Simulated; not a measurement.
# What HF and r²SCAN cost for GeSiH2O2Br

GeSiH2O2Br (SMILES [OH][Ge][O][SiH+]Br) has 7 atoms, and is taken here with a charge of +1 and with spin multiplicity 1. A run at the r²SCAN-D4/def2-SVP level (120 basis functions) finished in 1.3 s, on 2 threads of an Intel Xeon 6975P-C (Granite Rapids). Every run below took under ten seconds.

Neighbour distances include: Si–Br 2.15 Å, Ge–O 1.66 to 2.16 Å, Si–O 1.54 Å, Si–H 1.44 Å. Single points, run with an electronic-structure code. Hardware for each run: 2 threads of an Intel Xeon 6975P-C (Granite Rapids).
- r²SCAN-D4 (def2-SVP, 120 functions; no search from other starts): 1.3 s; energy −5091.24126 hartree, HOMO–LUMO gap 4.77 eV
- HF (STO-3G, 57 functions): 0.26 s; energy −5030.73572 hartree

No ratio is drawn from the two times, since the runs differ in settings.

The r²SCAN-D4/def2-SVP run was launched with `dft run input.yaml --threads 2 --pin off --max-ram 4350MiB --events-out events.jsonl --progress --plain --runs-dir runs`.

Each time is the wall time of a single run on a host shared with other jobs, which makes it rough. The times of the program are those of a development build of December 2026. Unless noted, its times include a search for a lower state from other starts. The results hold for the settings shown, and need not be converged.
